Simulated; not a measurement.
What B3LYP and PBE0 cost for CH9FOSi3

CH9FOSi3 (SMILES FC[SiH]([SiH3])O[SiH3]) has 15 atoms, and is taken here as neutral and with spin multiplicity 1. A geometry optimisation at the PBE0-D4/6-31G level (84 basis functions) took 98 s, on 1 thread of an Arm Neoverse V1. Every run below took under five minutes.

Neighbour distances at the start include: Si–Si 2.38 Å, Si–O 1.66 to 1.69 Å, Si–C 1.82 Å, C–F 1.34 Å. Geometry optimisations, run with an electronic-structure code.

Method   Basis                  Energy (hartree)  Dipole (D)  Wall time  Hardware                                                Notes
B3LYP    STO-3G (51 functions)  −1074.07290       0.36        2.7 min    1 thread, Intel Xeon at 2.5 GHz (Skylake/Cascade Lake)  unrestricted
PBE0-D4  6-31G (84 functions)   −1086.31060       1.26        98 s       1 thread, Arm Neoverse V1

No cost ratio is given, since the runs differ in hardware and settings.

The PBE0-D4/6-31G run was launched with:
    dft run input.yaml --threads 1 --pin off --max-ram 2048MiB --backend cpu --events-out ev --progress --plain --runs-dir out

Times are wall-clock times, each measured once on a shared host, where other jobs can slow it. The program was a development build of December 2026, and later builds may differ in speed. Unless noted, its times include a search for a lower state from other starts. The results hold for the settings shown, and need not be converged.
